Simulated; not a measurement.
# What PBE and CCSD(T) cost for AlHTeF

AlHTeF has 4 atoms, and is taken here as neutral and with spin multiplicity 2. A run at the CCSD(T)/def2-TZVPP level (137 basis functions) finished in 2.0 min, on 2 threads of an Arm Neoverse V1. Every run below took under five minutes.

Neighbour distances: Al–Te 2.70 Å, Te–F 2.02 Å, Te–H 1.67 Å. Single points, computed with an electronic-structure code. Settings: def2-TZVPP (137 functions); unrestricted; core potential. Each run used 2 threads of an Arm Neoverse V1.

| Method | Energy (hartree) | Correlation energy (hartree) | Wall time | Notes |
| --- | --- | --- | --- | --- |
| PBE-D4 | −610.68664 | – | 3.8 s |  |
| r²SCAN-D4 | −610.94622 | – | 9.5 s |  |
| B3LYP-D4 | −611.03076 | – | 4.0 s |  |
| PBE0-D4 | −610.71421 | – | 4.6 s |  |
| ωB97M-V | −610.83684 | – | 17 s |  |
| CCSD(T) | −609.73328 | −0.79090 | 2.0 min | 10 frozen orbitals |

No ratio to PBE-D4 is drawn for the higher levels, because of different settings or searches for a lower state.

The CCSD(T) run was launched with `dft run in.yaml --threads 2 --pin off --events-out ev --progress --plain --max-ram 4352MiB`.

Times are wall-clock times, each measured once on a host shared with other jobs, which makes it rough. The times of the program are those of a development build of December 2026. Unless noted, its times include a search for a lower state from other starts. The results hold for the settings shown, and need not be converged.
